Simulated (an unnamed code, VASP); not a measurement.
What HSE06 cost for Si24O49

The system is a supercell of composition Si24O49 with a charge of −1 per cell. A run at the HSE06 level (73 atoms, 1×1×1 shifted k mesh) took 36 s in the unnamed code, on one NVIDIA GB300 GPU and 8 threads of an Arm Neoverse V2.

Cell: 73 atoms, edges of 9.902, 9.902 and 10.886 Å, angles of 90°, 90° and 120°, 12.66 Å³ per atom. Single point with forces, populations and analysis of states, run with the unnamed code. Settings: plane waves to 420 eV with PAW; a 1×1×1 shifted k mesh; spin-polarised; symmetry off. HSE06 took 36 s on one NVIDIA GB300 GPU and 8 threads of an Arm Neoverse V2. Result: gap 4.08 eV, largest force 0.624 eV/Å, net moment 1.00 μB.

The forces show that the atoms are well away from equilibrium.

The cell is the same as above. Single point with forces, stress, populations and fields on a grid, computed with VASP 6.6.1. Settings: plane waves to 520 eV with PAW (O, Si); a 1×1×1 shifted k mesh; spin-polarised; symmetry off; PBEsol. Result: largest force 0.085 eV/Å, net moment 1.00 μB.

The HSE06 run was launched with:
    dft run in.yaml --threads 8 --pin off --max-ram 118750MiB --runs-dir r --events-out ev --progress --plain --backend cuda --devices 0,

Times are wall-clock times, each measured once on a shared host, where other jobs can slow it. Other jobs may have used the GPU too. The unnamed code was a development build of December 2026, and later builds may differ in speed. With spin, its times can include a search for a lower state. Gaps lie between the cell's highest filled and lowest empty level on the k mesh. The 1×1×1 mesh is coarse, and a denser one would cost more. The results hold for the settings shown, and need not be converged.
